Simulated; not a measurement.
How long does r²SCAN take for MgAlNO2?

MgAlNO2 has 5 atoms, and is taken here as neutral and with spin multiplicity 1. A run at the r²SCAN-D4/def2-SVP level (78 basis functions) finished in 3.9 s, on 1 thread of an Arm Neoverse V2.

Neighbour distances: Al–O 1.64 Å, Al–N 1.83 Å, Mg–O 1.79 Å, N–O 1.23 Å. Single points, run with an electronic-structure code. Each one ran with 1 thread of an Arm Neoverse V2.

Method     Basis                    Energy (hartree)  Wall time  Notes
r²SCAN-D4  def2-SVP (78 functions)  −647.17737        3.9 s      no search from other starts
HF         STO-3G (33 functions)    −637.30467        0.34 s

No cost ratio is given, since the runs differ in settings.

The r²SCAN-D4/def2-SVP run was launched with:
    dft run input.yaml --threads 1 --pin off --max-ram 2610MiB --events-out events.jsonl --progress --plain --runs-dir runs

Each time is the wall time of a single run on a shared host, where other jobs can slow it. The times of the program are those of a development build of December 2026. Unless noted, its times include a search for a lower state from other starts. The results hold for the settings shown, and need not be converged.
